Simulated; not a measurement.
How long does CCSD(T) take for C2H3ClS?

C2H3ClS (SMILES C=C(S)Cl) has 7 atoms, and is taken here as neutral and with spin multiplicity 1. A run at the CCSD(T)/def2-TZVPP level (188 basis functions) took 38 s, on 2 threads of an Arm Neoverse V2.

Neighbour distances include: C–Cl 1.73 Å, C–S 1.75 Å, C–C 1.33 Å, S–H 1.34 Å. Single points, computed with an electronic-structure code. Each run used 2 threads of an Arm Neoverse V2.

Method     Basis                       Energy (hartree)  Correlation energy (hartree)  HOMO–LUMO gap (eV)  Dipole (D)  Wall time  Notes
LDA        def2-TZVPP (188 functions)  −932.85547        –                             4.28                –           1.0 s
BLYP-D4    def2-TZVPP (188 functions)  −936.41195        –                             4.30                –           1.7 s
B97M-V     def2-TZVPP (188 functions)  −936.21804        –                             4.83                –           7.5 s
r²SCAN-D4  def2-TZVPP (188 functions)  −936.33286        –                             4.72                0.65        4.0 s      also forces
HSE06-D4   def2-TZVPP (188 functions)  −936.03617        –                             5.64                –           2.5 s
LC-ωPBE    def2-TZVPP (188 functions)  −936.13791        –                             11.34               –           2.0 s
PBE0-D4    def2-TZVPP (188 functions)  −936.05603        –                             6.42                –           2.2 s
B2PLYP     def2-TZVPP (188 functions)  −936.10785        –                             –                   –           3.9 s      12 frozen orbitals
MP2        def2-QZVPP (344 functions)  −935.30706        −0.74587                      –                   –           14 s       12 frozen orbitals
RPA@PBE    def2-TZVPP (188 functions)  −935.62421        −1.13726                      –                   –           3.6 s      12 frozen orbitals
CCSD(T)    def2-TZVPP (188 functions)  −935.30176        −0.76807                      –                   –           38 s       12 frozen orbitals

With matching settings and hardware, B2PLYP/def2-TZVPP took about 3.9 times as long as LDA/def2-TZVPP, RPA@PBE/def2-TZVPP about 3.6 times and CCSD(T)/def2-TZVPP about 38 times. No ratio to LDA/def2-TZVPP is drawn for r²SCAN-D4/def2-TZVPP or MP2/def2-QZVPP, since the runs differ in settings.

The CCSD(T)/def2-TZVPP run was launched with:
    dft run in.yaml --threads 2 --pin off --events-out ev --progress --plain --max-ram 4352MiB

Times are wall-clock times, each measured once on a host shared with other jobs, which makes it rough. The times of the program are those of a development build of December 2026. Unless noted, its times include a search for a lower state from other starts. Results belong to these settings; their convergence is not shown here.
